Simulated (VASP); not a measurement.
# What PBE and r²SCAN cost for Mg3BH3O6

The system is a periodic cell of composition Mg3BH3O6. A run at the r²SCAN level (26 atoms, 3×3×7 k mesh) needed 3.7 min in VASP, on one NVIDIA H100 GPU and 1 MPI rank on an AMD EPYC 7R13 (Zen 3).

Cell: 26 atoms, space group P6_3/m, edges of 9.116, 9.116 and 3.206 Å, angles of 90°, 90° and 120°, 8.88 Å³ per atom. Single points with forces and stress, computed with VASP 6.6.1. Settings: a 3×3×7 k mesh; no spin polarisation.
- PBE (plane waves to 520 eV with PAW (B, H, Mg, O); also fields on a grid): 5.6 min with 1 MPI rank on an Intel Xeon Platinum 8488C (Sapphire Rapids); gap 3.45 eV, pressure −0.7 GPa, largest force 0.149 eV/Å
- r²SCAN (plane waves to 580 eV with PAW (B, H, Mg, O); also field gradients): 3.7 min on one NVIDIA H100 GPU and 1 MPI rank on an AMD EPYC 7R13 (Zen 3); gap 3.93 eV, pressure −5.6 GPa, largest force 0.218 eV/Å

No ratio is drawn from the two times, since the runs differ in hardware and settings. The time of r²SCAN includes a first step with PBE, which took 92 s. A busy host probably lengthened the run of r²SCAN.

Each step of the r²SCAN run was launched with `mpirun -np 1 vasp_std > vasp.out`.

Each time is the wall time of a single run on a host shared with other jobs, which makes it rough. Other jobs may have used the GPU too. Gaps are read on the k mesh, which can miss the band edges. The results hold for the settings shown, and need not be converged.
